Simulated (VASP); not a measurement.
How long does r²SCAN take for RuPt?

The system is a crystal of composition RuPt. A run at the r²SCAN level (2 atoms, 6×6×6 k mesh) finished in 47 s in VASP, with 1 MPI rank on an Intel Xeon Platinum 8559C (Emerald Rapids). Every run below took under a minute.

Cell: 2 atoms, space group P4/mmm, edges of 2.746, 2.746 and 3.915 Å, angles of 90°, 14.76 Å³ per atom. Single points with forces and stress, computed with VASP 6.6.1. Settings: plane waves to 520 eV with PAW (Pt, Ru_pv); a 6×6×6 k mesh; no spin polarisation.

Method  Gap (eV)  Pressure (GPa)  Wall time  Hardware                                                Notes
LDA     none      −16.7           8.3 s      1 MPI rank, Intel Xeon Platinum 8559C (Emerald Rapids)
PBE     none      −2.0            12 s       1 MPI rank, AMD EPYC 7R13 (Zen 3)                       also fields on a grid
r²SCAN  none      −6.8            47 s       1 MPI rank, Intel Xeon Platinum 8559C (Emerald Rapids)

No ratio to PBE is drawn for r²SCAN, since the runs differ in hardware and settings. The time of r²SCAN includes a first step with PBE, which took 11 s.

Each step of the r²SCAN run was launched with:
    mpirun -np 1 vasp_std > vasp.out

Times are wall-clock times, each measured once on a shared host, where other jobs can slow it. Results belong to these settings; their convergence is not shown here.
